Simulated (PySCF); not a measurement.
# What RPA@PBE and G₀W₀@PBE0 cost for CH3AlBrCl

The system is CH3AlBrCl in a periodic box. A run at the G₀W₀@PBE0 level (7 atoms, 1×1×1 k mesh) finished in 53 s in PySCF, on 2 threads of an Intel Xeon at 2.7 GHz, building on an earlier run.

Cell: 7 atoms, edges of 12.000, 13.000 and 12.000 Å, angles of 90°. Single points, computed with PySCF 2.14.0. Settings: Gaussian basis 6-31g* (all-electron); a 1×1×1 k mesh; no spin polarisation; integrals read from an earlier run. Hardware for each run: 2 threads of an Intel Xeon at 2.7 GHz.

| Method | Gap (eV) | Correlation energy (eV/atom) | Wall time | Notes |
| --- | --- | --- | --- | --- |
| RPA@PBE | – | −3.313 | 68 s | 20 frozen bands; time includes a second solve with a finite-size correction |
| G₀W₀@PBE0 | 10.99 | – | 53 s | 20 frozen bands |

No ratio is drawn from the two times, because of a start from an earlier run. The 10.99 eV of G₀W₀@PBE0 is a quasiparticle gap; its starting point has 7.46 eV.

The G₀W₀@PBE0 run was launched with `OMP_NUM_THREADS=2 python -u run.py > log`.

Times are wall-clock times, each measured once on a shared host, where other jobs can slow it. Gaps lie between the cell's highest filled and lowest empty level on the k mesh. The results hold for the settings shown, and need not be converged.
